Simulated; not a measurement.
# What MP2 and CCSD(T) cost for ScSiH3OF2

ScSiH3OF2 has 8 atoms, and is taken here as neutral and with spin multiplicity 1. A run at the CCSD(T)/def2-SVP level (106 basis functions) needed 15 s, on 2 threads of an Arm Neoverse V1. Every run below took under a minute.

Neighbour distances include: Sc–Si 2.82 Å, Sc–F 1.81 to 2.22 Å, Sc–O 1.97 Å, Si–F 1.73 Å. Single points, run with an electronic-structure code. Each one ran with 2 threads of an Arm Neoverse V1.

| Method | Basis | Energy (hartree) | Correlation energy (hartree) | Wall time | Notes |
| --- | --- | --- | --- | --- | --- |
| MP2 | def2-TZVPP (241 functions) | −1325.75025 | −1.16030 | 7.2 s | 13 frozen orbitals |
| CCSD(T) | def2-SVP (106 functions) | −1324.95785 | −0.92985 | 15 s | 13 frozen orbitals |

No cost ratio is given, since the runs differ in settings.

The CCSD(T)/def2-SVP run was launched with `dft run input.yaml --threads 2 --pin off --max-ram 5220MiB --events-out events.jsonl --progress --plain --runs-dir runs`.

Each time is the wall time of a single run on a host shared with other jobs, which makes it rough. The times of the program are those of a development build of December 2026. Unless noted, its times include a search for a lower state from other starts. Results belong to these settings; their convergence is not shown here.
